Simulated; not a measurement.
# Timings for Si2Se2: PBE, PBE0 and more

Si2Se2 has 4 atoms, and is taken here as neutral and with spin multiplicity 5, which need not be its ground state. A run at the PBE0-D4/def2-TZVP level (170 basis functions) needed 8.0 s, on 4 threads of an Arm Neoverse V1, building on an earlier run. Every run below took under a minute.

Neighbour distances: Si–Se 2.37 Å. Single points, run with an electronic-structure code. Settings: unrestricted; no search from other starts. Hardware for each run: 4 threads of an Arm Neoverse V1.
- BLYP-D4 (def2-TZVP, 170 functions; started from an earlier run): 3.6 s; energy −5382.12757 hartree
- PBE-D4 (def2-TZVP, 170 functions; started from an earlier run): 3.1 s; energy −5381.03825 hartree
- r²SCAN-D4 (def2-TZVP, 170 functions; started from an earlier run): 11 s; energy −5381.96032 hartree
- HF (STO-3G, 54 functions): 0.95 s; energy −5318.22605 hartree
- PBE0-D4 (def2-TZVP, 170 functions; started from an earlier run): 8.0 s; energy −5381.22937 hartree
- r²SCANh-D4 (def2-TZVP, 170 functions; started from an earlier run): 13 s; energy −5381.94867 hartree

No ratio to PBE-D4/def2-TZVP is drawn for r²SCAN-D4/def2-TZVP, PBE0-D4/def2-TZVP or r²SCANh-D4/def2-TZVP, because of a start from an earlier run.

The PBE0-D4/def2-TZVP run was launched with `dft run in.yaml --threads 4 --pin off --events-out ev --progress --plain --max-ram 4787MiB`.

Each time is the wall time of a single run on a shared host, where other jobs can slow it. The program was a development build of December 2026, and later builds may differ in speed. Results belong to these settings; their convergence is not shown here.
